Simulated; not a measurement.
# B2F4: results and run times by method

B2F4 has 6 atoms, and is taken here as neutral and with spin multiplicity 1. A run at the r²SCAN-D4/def2-SVP level (84 basis functions) took 2.1 s, on 1 thread of an Arm Neoverse V1. Every run below took under ten seconds.

Neighbour distances: B–F 1.24 to 1.30 Å. No bond of normal length joins BF3 and BF, which come within 2.34 Å. Single points, computed with an electronic-structure code. Each run used 1 thread of an Arm Neoverse V1.

| Method | Basis | Energy (hartree) | Wall time | Notes |
| --- | --- | --- | --- | --- |
| r²SCAN-D4 | def2-SVP (84 functions) | −448.66540 | 2.1 s | no search from other starts |
| HF | STO-3G (30 functions) | −441.02268 | 0.18 s |  |

No ratio is drawn from the two times, since the runs differ in settings.

The r²SCAN-D4/def2-SVP run was launched with `dft run input.yaml --threads 1 --pin off --max-ram 2610MiB --events-out events.jsonl --progress --plain --runs-dir runs`.

Each time is the wall time of a single run on a shared host, where other jobs can slow it. The times of the program are those of a development build of December 2026. Unless noted, its times include a search for a lower state from other starts. Results belong to these settings; their convergence is not shown here.
